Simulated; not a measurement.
# The cost of calculations on C9H10O

C9H10O (SMILES c1ccc2c(c1)CCOC2) has 20 atoms, and is taken here as neutral and with spin multiplicity 1. A run at the CCSD(T)/def2-TZVPP level (450 basis functions) took 32 s, on one NVIDIA H100 GPU and 4 threads of an AMD EPYC 7R13 (Zen 3). Every run below took under a minute.

Neighbour distances: C–O 1.40 to 1.41 Å, C–C 1.38 to 1.51 Å, C–H 1.08 to 1.10 Å. Single points, computed with an electronic-structure code. Hardware for each run: one NVIDIA H100 GPU and 4 threads of an AMD EPYC 7R13 (Zen 3).

| Method | Basis | Energy (hartree) | Correlation energy (hartree) | HOMO–LUMO gap (eV) | Dipole (D) | Wall time | Notes |
| --- | --- | --- | --- | --- | --- | --- | --- |
| LDA | def2-TZVPP (450 functions) | −420.59871 | – | 4.51 | – | 9.0 s |  |
| revPBE-D4 | def2-TZVPP (450 functions) | −424.29446 | – | 4.64 | – | 8.5 s |  |
| B97M-V | def2-TZVPP (450 functions) | −424.35424 | – | 5.12 | – | 8.5 s |  |
| r²SCAN-D4 | def2-TZVPP (450 functions) | −424.11644 | – | 5.05 | 1.00 | 7.0 s | also forces |
| HSE06-D4 | def2-TZVPP (450 functions) | −423.84776 | – | 5.86 | – | 6.5 s |  |
| PBE0-D4 | def2-TZVPP (450 functions) | −423.87266 | – | 6.63 | – | 5.5 s |  |
| r²SCANh-D4 | def2-TZVPP (450 functions) | −424.09791 | – | 5.79 | – | 4.1 s |  |
| B2PLYP | def2-TZVPP (450 functions) | −423.98907 | – | – | – | 8.5 s | 10 frozen orbitals |
| MP2 | def2-QZVPP (870 functions) | −423.45274 | −1.78584 | – | – | 8.0 s | 10 frozen orbitals |
| RPA@PBE | def2-TZVPP (450 functions) | −424.21612 | −2.65915 | – | – | 9.0 s | 10 frozen orbitals |
| CCSD(T) | def2-TZVPP (450 functions) | −423.45127 | −1.80236 | – | – | 32 s | 10 frozen orbitals |

No ratio to LDA/def2-TZVPP is drawn for the higher levels, because of different settings or a GPU on a shared host.

The CCSD(T)/def2-TZVPP run was launched with `dft run in.yaml --threads 4 --pin off --events-out ev --progress --plain --max-ram 66560MiB --backend cuda --devices 0, --max-vram 37GiB`.

Each time is the wall time of a single run on a host shared with other jobs, which makes it rough. Other jobs may have used the GPU too. The times of the program are those of a development build of December 2026. Unless noted, its times include a search for a lower state from other starts. Results belong to these settings; their convergence is not shown here.
